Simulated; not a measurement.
# How long does r²SCAN take for C7H6BP?

C7H6BP (SMILES Bc1cpccc1C#C) has 15 atoms, and is taken here as neutral and with spin multiplicity 1. A run at the r²SCAN-D4/def2-SVP level (160 basis functions) took 5.1 s, on 2 threads of an Arm Neoverse V2.

Neighbour distances include: C–P 1.73 to 1.74 Å, C–C 1.20 to 1.41 Å, B–C 1.55 Å, C–H 1.05 to 1.08 Å. Single points, run with an electronic-structure code. Each one ran with 2 threads of an Arm Neoverse V2.

| Method | Basis | Energy (hartree) | HOMO–LUMO gap (eV) | Wall time | Notes |
| --- | --- | --- | --- | --- | --- |
| r²SCAN-D4 | def2-SVP (160 functions) | −635.92519 | 3.05 | 5.1 s | no search from other starts |
| HF | STO-3G (55 functions) | −626.48329 | – | 0.40 s |  |

No ratio is drawn from the two times, since the runs differ in settings.

The r²SCAN-D4/def2-SVP run was launched with `dft run input.yaml --threads 2 --pin off --max-ram 5220MiB --events-out events.jsonl --progress --plain --runs-dir runs`.

Times are wall-clock times, each measured once on a shared host, where other jobs can slow it. The times of the program are those of a development build of December 2026. Unless noted, its times include a search for a lower state from other starts. The results hold for the settings shown, and need not be converged.
